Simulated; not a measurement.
# Timings for C2H3MgO: PBE, CCSD(T) and more

C2H3MgO has 7 atoms, and is taken here with a charge of −1 and with spin multiplicity 1. A run at the CCSD(T)/def2-TZVPPD level (200 basis functions) needed 2.0 min, on 2 threads of an Arm Neoverse V1. Every run below took under five minutes.

Neighbour distances: Mg–C 2.31 Å, C–O 1.23 Å, C–C 1.53 Å, C–H 1.10 Å. Single points, computed with an electronic-structure code. Settings: def2-TZVPPD (200 functions). Each one ran with 2 threads of an Arm Neoverse V1.

| Method | Energy (hartree) | Correlation energy (hartree) | HOMO–LUMO gap (eV) | Wall time | Notes |
| --- | --- | --- | --- | --- | --- |
| PBE-D4 | −353.07105 | – | – | 3.6 s |  |
| r²SCAN-D4 | −353.25302 | – | – | 6.5 s |  |
| B3LYP-D4 | −353.40653 | – | – | 3.9 s |  |
| PBE0-D4 | −353.08943 | – | 2.39 | 3.4 s |  |
| ωB97M-V | −353.29761 | – | – | 13 s |  |
| CCSD(T) | −352.81199 | −0.82761 | – | 2.0 min | 4 frozen orbitals |

With matching settings and hardware, r²SCAN-D4 took about 1.8 times as long as PBE-D4, ωB97M-V about 3.7 times and CCSD(T) about 34 times. The highest filled level lies above zero in at least one run, where the extra charge is then held only by the finite basis.

The CCSD(T) run was launched with `dft run in.yaml --threads 2 --pin off --events-out ev --progress --plain --max-ram 4352MiB`.

Times are wall-clock times, each measured once on a host shared with other jobs, which makes it rough. The program was a development build of December 2026, and later builds may differ in speed. Unless noted, its times include a search for a lower state from other starts. Results belong to these settings; their convergence is not shown here.
